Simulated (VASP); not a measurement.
What PBE and r²SCAN cost for TaMo7S16

The system is a supercell of composition TaMo7S16 with a charge of +1 per cell. A run at the r²SCAN level (24 atoms, 4×4×2 k mesh) took 35 min in VASP, with 1 MPI rank on an AMD EPYC 9R45 (Zen 5).

Cell: 24 atoms, edges of 6.338, 6.338 and 12.324 Å, angles of 90°, 90° and 120°, 17.86 Å³ per atom. Single points with forces and stress, run with VASP 6.6.1. Settings: plane waves to 520 eV with PAW (Mo_sv, S, Ta_pv); a 4×4×2 k mesh; no spin polarisation.

Method  Gap (eV)  Largest force (eV/Å)  Wall time  Hardware                                                 Notes
PBE     none      0.018                 17 min     1 MPI rank, Intel Xeon Platinum 8488C (Sapphire Rapids)
r²SCAN  none      0.197                 35 min     1 MPI rank, AMD EPYC 9R45 (Zen 5)                        also field gradients

No ratio is drawn from the two times, since the runs differ in hardware and settings. The time of r²SCAN includes a first step with PBE, which took 7.7 min.

Each step of the r²SCAN run was launched with:
    mpirun -np 1 vasp_std > vasp.out

Times are wall-clock times, each measured once on a host shared with other jobs, which makes it rough. The results hold for the settings shown, and need not be converged.
